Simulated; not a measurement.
# Sn7Ge7H20: results and run times by method

Sn7Ge7H20 has 34 atoms, and is taken here as neutral and with spin multiplicity 1. A run at the RPA@PBE/def2-SVP level (506 basis functions) needed 18 s, on one NVIDIA H100 GPU and 2 threads of an AMD EPYC 7R13 (Zen 3), building on an earlier run. Every run below took under a minute.

Neighbour distances include: Sn–Sn 2.79 to 2.80 Å, Sn–Ge 2.62 Å, Ge–Ge 2.43 to 2.44 Å, Sn–H 1.72 to 1.73 Å. Single points, computed with an electronic-structure code. Settings: def2-SVP (506 functions); no search from other starts; core potential; started from an earlier run. Each one ran with one NVIDIA H100 GPU and 2 threads of an AMD EPYC 7R13 (Zen 3).

| Method | Energy (hartree) | Correlation energy (hartree) | HOMO–LUMO gap (eV) | Dipole (D) | Wall time | Notes |
| --- | --- | --- | --- | --- | --- | --- |
| PBE-D4 | −16047.37600 | – | 3.77 | 0.20 | 7.0 s | density fitting; also forces |
| B97M-V | −16046.85991 | – | 4.29 | – | 7.5 s | density fitting |
| r²SCAN-D4 | −16050.13343 | – | 4.17 | 0.24 | 7.5 s | density fitting; also forces |
| HF | −16031.01201 | – | 10.25 | – | 5.5 s | density fitting |
| PBE0-D4 | −16047.86237 | – | 5.40 | – | 7.0 s | density fitting |
| B2PLYP | −16044.94607 | – | – | – | 6.0 s | 91 frozen orbitals; density fitting |
| MP2 | −16033.42091 | −2.40820 | – | – | 17 s | 91 frozen orbitals |
| RPA@PBE | −16034.55451 | −3.81116 | – | – | 18 s | 91 frozen orbitals |

No ratio to PBE-D4 is drawn for the higher levels, because of different settings or a start from an earlier run.

The RPA@PBE run was launched with `dft run in.yaml --threads 2 --pin off --events-out ev --progress --plain --max-ram 22528MiB --backend cuda --devices 0, --max-vram 18GiB`.

Times are wall-clock times, each measured once on a host shared with other jobs, which makes it rough. Other jobs may have used the GPU too. The program was a development build of December 2026, and later builds may differ in speed. The results hold for the settings shown, and need not be converged.
